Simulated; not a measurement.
# How long does r²SCAN take for Ru?

The system is a periodic cell of composition Ru. A run at the r²SCAN level (36 atoms, 2×2×2 k mesh) finished in 19 s, on one NVIDIA H100 GPU and 2 threads of an AMD EPYC 7R13 (Zen 3). Every run below took under a minute.

Cell: 36 atoms, space group P6_3/mmc, edges of 8.168, 8.168 and 8.574 Å, angles of 90°, 90° and 120°, 13.76 Å³ per atom. Single points with forces and stress, run with an electronic-structure code. Settings: a 2×2×2 k mesh; no spin polarisation. Each run used one NVIDIA H100 GPU and 2 threads of an AMD EPYC 7R13 (Zen 3).
- PBE (plane waves to 420 eV with PAW (an earlier set)): 25 s; no gap, pressure 0.8 GPa
- PBEsol (plane waves to 420 eV with PAW (an earlier set)): 22 s; no gap, pressure −9.7 GPa
- r²SCAN (plane waves to 500 eV with PAW (an earlier set)): 19 s; no gap, pressure −5.2 GPa

No ratio to PBE is drawn for r²SCAN, since the runs differ in settings.

Times are wall-clock times, each measured once on a host shared with other jobs, which makes it rough. Other jobs may have used the GPU too. The program was a development build of December 2026, and later builds may differ in speed. Results belong to these settings; their convergence is not shown here.
